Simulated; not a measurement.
# GeS3: results and run times by method

The system is a crystal of composition GeS3. A relaxation of cell and atoms at the r²SCAN level (8 atoms, 6×8×4 k mesh) took 12 min, on 2 threads of an Intel Xeon at 2.5 GHz (Skylake/Cascade Lake).

Starting cell: 8 atoms, space group P2_1/m, edges of 5.478, 3.718 and 9.437 Å, angles of 90°, 104.8° and 90°, 23.22 Å³ per atom. Relaxation of cell and atoms, run with an electronic-structure code. Settings: plane waves to 500 eV with PAW; a 6×8×4 k mesh; no spin polarisation. r²SCAN took 12 min on 2 threads of an Intel Xeon at 2.5 GHz (Skylake/Cascade Lake). Result: relaxed volume 23.88 Å³/atom, gap 0.64 eV.

Starting cell: 8 atoms, space group P2_1/m, edges of 4.660, 3.299 and 8.396 Å, angles of 90°, 97.1° and 90°, 16.01 Å³ per atom. Relaxation of cell and atoms, computed with an electronic-structure code. Settings: plane waves to 420 eV with PAW; a 4×6×4 k mesh; no spin polarisation. PBEsol took 3.8 min on 2 threads of an AMD EPYC 7R43 (Zen 3). Result: relaxed volume 19.86 Å³/atom, no gap.

The r²SCAN run was launched with `dft run input.yaml --threads 2 --pin off --max-ram 5120MiB --backend cpu --events-out ev --progress --plain --runs-dir out`.

Times are wall-clock times, each measured once on a host shared with other jobs, which makes it rough. The times of the program are those of a development build of December 2026. Gaps are read on the k mesh, which can miss the band edges. The results hold for the settings shown, and need not be converged.
